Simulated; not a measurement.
# The cost of calculations on C2H3AlSn

C2H3AlSn (SMILES [AlH2][C]#[C][SnH]) has 7 atoms, and is taken here as neutral and with spin multiplicity 1. A run at the r²SCAN-D4/def2-SVP level (87 basis functions) finished in 2.5 s, on 1 thread of an Intel Xeon Platinum 8259CL (Cascade Lake).

Neighbour distances include: Sn–C 2.17 Å, Al–C 1.95 Å, C–C 1.23 Å, Sn–H 1.83 Å. Single points, run with an electronic-structure code. Each one ran with 1 thread of an Intel Xeon Platinum 8259CL (Cascade Lake).
- r²SCAN-D4 (def2-SVP, 87 functions; no search from other starts; core potential): 2.5 s; energy −534.51007 hartree
- HF (STO-3G, 49 functions): 0.95 s; energy −6278.75115 hartree

No ratio is drawn from the two times, since the runs differ in settings.

The r²SCAN-D4/def2-SVP run was launched with `dft run input.yaml --threads 1 --pin off --max-ram 2610MiB --events-out events.jsonl --progress --plain --runs-dir runs`.

Each time is the wall time of a single run on a host shared with other jobs, which makes it rough. The times of the program are those of a development build of December 2026. Unless noted, its times include a search for a lower state from other starts. Results belong to these settings; their convergence is not shown here.
